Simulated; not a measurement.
# CH6GeN2 at 8 levels of theory: results, times and hardware

CH6GeN2 has 10 atoms, and is taken here as neutral and with spin multiplicity 1. A run at the CCSD(T)/def2-TZVPP level (225 basis functions) finished in 66 s, on 4 threads of an Intel Xeon Platinum 8488C (Sapphire Rapids).

Neighbour distances include: Ge–N 2.07 Å, C–N 1.29 to 1.33 Å, Ge–H 1.59 Å, N–H 1.00 to 1.02 Å. Single points, computed with an electronic-structure code. Each one ran with 4 threads of an Intel Xeon Platinum 8488C (Sapphire Rapids).

| Method | Basis | Energy (hartree) | Correlation energy (hartree) | HOMO–LUMO gap (eV) | Dipole (D) | Wall time | Notes |
| --- | --- | --- | --- | --- | --- | --- | --- |
| PBE-D4 | def2-TZVPP (225 functions) | −2227.77294 | – | 2.80 | 6.29 | 1.7 s | also forces |
| r²SCAN-D4 | def2-TZVPP (225 functions) | −2228.17138 | – | 3.20 | 6.49 | 2.5 s | also forces |
| B3LYP-D4 | def2-TZVPP (225 functions) | −2228.33135 | – | 4.37 | 6.48 | 2.9 s | also forces |
| PBE0-D4 | def2-TZVPP (225 functions) | −2227.83184 | – | 4.79 | – | 2.0 s |  |
| ωB97X-V | def2-TZVPP (225 functions) | −2228.02304 | – | 9.26 | – | 4.3 s |  |
| B2PLYP | def2-TZVPP (225 functions) | −2227.77081 | – | – | – | 3.7 s | 12 frozen orbitals |
| MP2 | def2-QZVPP (440 functions) | −2226.85288 | −1.14036 | – | – | 15 s | 12 frozen orbitals |
| CCSD(T) | def2-TZVPP (225 functions) | −2226.56204 | −0.89889 | – | – | 66 s | 12 frozen orbitals |

With matching settings and hardware, r²SCAN-D4/def2-TZVPP took about 1.5 times as long as PBE-D4/def2-TZVPP, and B3LYP-D4/def2-TZVPP about 1.7 times. No ratio to PBE-D4/def2-TZVPP is drawn for the other higher levels, since the runs differ in settings.

The CCSD(T)/def2-TZVPP run was launched with `dft run in.yaml --threads 4 --pin off --events-out ev --progress --plain --max-ram 10444MiB`.

Each time is the wall time of a single run on a host shared with other jobs, which makes it rough. The program was a development build of December 2026, and later builds may differ in speed. Unless noted, its times include a search for a lower state from other starts. Results belong to these settings; their convergence is not shown here.
